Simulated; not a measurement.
The cost of calculations on HfGeH4OI4

HfGeH4OI4 has 11 atoms, and is taken here as neutral and with spin multiplicity 1. A run at the CCSD(T)/def2-SVP level (176 basis functions) finished in 5.4 min, on 8 threads of an Intel Xeon Platinum 8259CL (Cascade Lake). Every run below took under ten minutes.

Neighbour distances include: Hf–I 2.70 to 3.36 Å, Hf–Ge 3.62 Å, Hf–O 1.99 Å, Ge–O 1.83 Å. The geometry comes from a search for a transition state. Single points, computed with an electronic-structure code. Settings: core potential.

Method     Basis                     Energy (hartree)  Dipole (D)  Wall time  Hardware                                              Notes
LDA        def2-TZVPP                −3388.33947       3.71        6.5 s      1 × NVIDIA H100 + 2 threads, AMD EPYC 7R13 (Zen 3)    also forces
PBE-D4     def2-TZVPP                −3393.40691       3.60        4.5 s      1 × NVIDIA H100 + 2 threads, AMD EPYC 7R13 (Zen 3)    also forces
B97M-V     def2-TZVPP                −3393.35668       3.46        7.7 s      1 × NVIDIA H100 + 2 threads, AMD EPYC 7R13 (Zen 3)    also forces
r²SCAN-D4  def2-TZVPP                −3394.27365       3.73        6.6 s      1 × NVIDIA H100 + 2 threads, AMD EPYC 7R13 (Zen 3)    also forces
B3LYP-D4   def2-TZVPP                −3394.28903       3.71        4.5 s      1 × NVIDIA H100 + 2 threads, AMD EPYC 7R13 (Zen 3)    also forces
PBE0-D4    def2-TZVPP                −3393.53066       3.74        6.2 s      1 × NVIDIA H100 + 2 threads, AMD EPYC 7R13 (Zen 3)    also forces
ωB97M-V    def2-TZVPP                −3393.52325       3.87        7.8 s      1 × NVIDIA H100 + 2 threads, AMD EPYC 7R13 (Zen 3)    also forces
B2PLYP     def2-TZVPP                −3392.63338       –           8.6 s      1 × NVIDIA H100 + 2 threads, AMD EPYC 7R13 (Zen 3)
MP2        def2-TZVPP                −3389.86200       –           3.7 s      1 × NVIDIA H100 + 2 threads, AMD EPYC 7R13 (Zen 3)
CCSD(T)    def2-SVP (176 functions)  −3387.80552       –           5.4 min    8 threads, Intel Xeon Platinum 8259CL (Cascade Lake)
CCSD(T)    def2-TZVPP                −3389.81312       –           2.6 min    1 × NVIDIA H100 + 2 threads, AMD EPYC 7R13 (Zen 3)

No ratio to PBE-D4/def2-TZVPP is drawn for the higher levels, because of different hardware or settings or a GPU on a shared host.

The CCSD(T)/def2-SVP run was launched with:
    dft run input.yaml --threads 8 --pin off --max-ram 18432MiB --backend cpu --events-out ev --progress --plain --runs-dir out

Times are wall-clock times, each measured once on a host shared with other jobs, which makes it rough. Other jobs may have used the GPU too. The times of the program are those of a development build of December 2026. Unless noted, its times include a search for a lower state from other starts. Results belong to these settings; their convergence is not shown here.
